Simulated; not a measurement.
The cost of calculations on NbO

NbO has 2 atoms, and is taken here as neutral and with spin multiplicity 6, which need not be its ground state. A run at the CCSDT(Q)/def2-TZVPP level (87 basis functions) finished in 60 s, on one NVIDIA H100 GPU and 2 threads of an AMD EPYC 7R13 (Zen 3).

Neighbour distances: Nb–O 1.67 Å. Single points, computed with an electronic-structure code. Settings: def2-TZVPP (87 functions); unrestricted; core potential.

Method    Energy (hartree)  Correlation energy (hartree)  Wall time  Hardware                                            Notes
PBE       −131.94970        –                             18 s       1 thread, AMD EPYC 7R13 (Zen 3)
r²SCAN    −132.01122        –                             48 s       1 thread, AMD EPYC 7R13 (Zen 3)
HF        −131.15046        –                             4.3 s      1 thread, AMD EPYC 7R13 (Zen 3)
B3LYP     −132.02473        –                             8.5 s      1 thread, AMD EPYC 7R13 (Zen 3)
PBE0      −131.92490        –                             8.0 s      1 thread, AMD EPYC 7R13 (Zen 3)
ωB97M-V   −131.89670        –                             43 s       1 thread, AMD EPYC 7R13 (Zen 3)
B2PLYP    −131.78550        –                             13 s       1 thread, AMD EPYC 7R13 (Zen 3)                     5 frozen orbitals
RPA@PBE   −131.60254        −0.48188                      23 s       1 thread, AMD EPYC 7R13 (Zen 3)                     5 frozen orbitals
CCSD(T)   −131.43995        −0.28948                      35 s       1 × NVIDIA H100 + 2 threads, AMD EPYC 7R13 (Zen 3)  5 frozen orbitals
CCSDT(Q)  −131.44395        −0.29348                      60 s       1 × NVIDIA H100 + 2 threads, AMD EPYC 7R13 (Zen 3)  5 frozen orbitals

No ratio to PBE is drawn for the higher levels, because of different hardware or searches for a lower state. CCSDT(Q) lies 4.00 millihartree below CCSD(T).

The CCSDT(Q) run was launched with:
    dft run in.yaml --threads 2 --pin off --events-out ev --progress --plain --max-ram 24576MiB --backend cuda --devices 0, --max-vram 18GiB

Times are wall-clock times, each measured once on a shared host, where other jobs can slow it. Other jobs may have used the GPU too. The program was a development build of December 2026, and later builds may differ in speed. Unless noted, its times include a search for a lower state from other starts. The results hold for the settings shown, and need not be converged.
